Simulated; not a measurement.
# How long does r²SCAN take for Ni7Ge4?

The system is a crystal of composition Ni7Ge4. A relaxation of cell and atoms at the r²SCAN level (11 atoms, 12×12×4 k mesh) took 3.5 min, on 2 threads of an Intel Xeon 6975P-C (Granite Rapids). Every run below took under five minutes.

Starting cell: 11 atoms, space group P-6m2, edges of 3.936, 3.936 and 9.922 Å, angles of 90°, 90° and 120°, 12.10 Å³ per atom. Relaxations of cell and atoms, run with an electronic-structure code. Settings: no spin polarisation.

| Method | Basis | k mesh | Relaxed volume (Å³/atom) | Gap (eV) | Wall time | Hardware |
| --- | --- | --- | --- | --- | --- | --- |
| PBE | PAW, 420 eV | 6×6×2 | 12.55 | none | 21 s | 4 threads, Intel Xeon Platinum 8259CL (Cascade Lake) |
| r²SCAN | PAW, 500 eV | 12×12×4 | 12.11 | none | 3.5 min | 2 threads, Intel Xeon 6975P-C (Granite Rapids) |

No cost ratio is given, since the runs differ in hardware and settings.

The r²SCAN run was launched with `dft run input.yaml --threads 2 --pin off --max-ram 5120MiB --backend cpu --events-out ev --progress --plain --runs-dir out`.

Times are wall-clock times, each measured once on a shared host, where other jobs can slow it. The program was a development build of December 2026, and later builds may differ in speed. Results belong to these settings; their convergence is not shown here.
